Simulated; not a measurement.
# How long does r²SCAN take for CH4AlLiSn?

CH4AlLiSn has 8 atoms, and is taken here as neutral and with spin multiplicity 1. A run at the r²SCAN-D4/def2-SVP level (87 basis functions) finished in 1.4 s, on 2 threads of an Arm Neoverse V2.

Neighbour distances include: Sn–C 2.32 Å, Li–Sn 3.09 Å, Al–C 1.95 Å, Li–Al 2.55 Å. Single points, computed with an electronic-structure code. Hardware for each run: 2 threads of an Arm Neoverse V2.

| Method | Basis | Energy (hartree) | Wall time | Notes |
| --- | --- | --- | --- | --- |
| r²SCAN-D4 | def2-SVP (87 functions) | −504.64192 | 1.4 s | no search from other starts; core potential |
| HF | STO-3G (50 functions) | −6249.34180 | 0.32 s |  |

No ratio is drawn from the two times, since the runs differ in settings.

The r²SCAN-D4/def2-SVP run was launched with `dft run input.yaml --threads 2 --pin off --max-ram 4350MiB --events-out events.jsonl --progress --plain --runs-dir runs`.

Times are wall-clock times, each measured once on a shared host, where other jobs can slow it. The program was a development build of December 2026, and later builds may differ in speed. Unless noted, its times include a search for a lower state from other starts. Results belong to these settings; their convergence is not shown here.
